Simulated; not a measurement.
# Timings for CH4F2O2Ti: PBE, CCSD(T) and more

CH4F2O2Ti (SMILES C[O][Ti]([OH])([F])[F]) has 10 atoms, and is taken here as neutral and with spin multiplicity 1. A run at the CCSD(T)/def2-TZVPP level (275 basis functions) took 4.8 s, on one NVIDIA H100 GPU and 2 threads of an AMD EPYC 7R13 (Zen 3). Every run below took under ten seconds.

Neighbour distances include: Ti–F 1.77 Å, Ti–O 1.74 to 1.78 Å, C–O 1.39 Å, O–H 0.96 Å. Single points, computed with an electronic-structure code. Each run used one NVIDIA H100 GPU and 2 threads of an AMD EPYC 7R13 (Zen 3).

| Method | Basis | Energy (hartree) | Correlation energy (hartree) | HOMO–LUMO gap (eV) | Dipole (D) | Wall time | Notes |
| --- | --- | --- | --- | --- | --- | --- | --- |
| PBE-D4 | def2-TZVPP (275 functions) | −1239.95575 | – | 4.98 | 4.10 | 3.0 s | also forces |
| r²SCAN-D4 | def2-TZVPP (275 functions) | −1240.36061 | – | 5.38 | 4.15 | 2.8 s | also forces |
| B3LYP-D4 | def2-TZVPP (275 functions) | −1240.58661 | – | 6.98 | 4.21 | 2.8 s | also forces |
| PBE0-D4 | def2-TZVPP (275 functions) | −1239.95083 | – | 7.52 | – | 1.9 s |  |
| ωB97X-V | def2-TZVPP (275 functions) | −1240.28894 | – | 12.27 | – | 3.0 s |  |
| B2PLYP | def2-TZVPP (275 functions) | −1240.15643 | – | – | – | 2.4 s | 10 frozen orbitals |
| MP2 | def2-QZVPP (498 functions) | −1239.37608 | −1.71997 | – | – | 3.9 s | 10 frozen orbitals |
| CCSD(T) | def2-TZVPP (275 functions) | −1239.28508 | −1.66225 | – | – | 4.8 s | 10 frozen orbitals |

No ratio to PBE-D4/def2-TZVPP is drawn for the higher levels, because of different settings or a GPU on a shared host.

The CCSD(T)/def2-TZVPP run was launched with `dft run in.yaml --threads 2 --pin off --events-out ev --progress --plain --max-ram 22528MiB --backend cuda --devices 0, --max-vram 18GiB`.

Times are wall-clock times, each measured once on a shared host, where other jobs can slow it. Other jobs may have used the GPU too. The program was a development build of December 2026, and later builds may differ in speed. Unless noted, its times include a search for a lower state from other starts. Results belong to these settings; their convergence is not shown here.
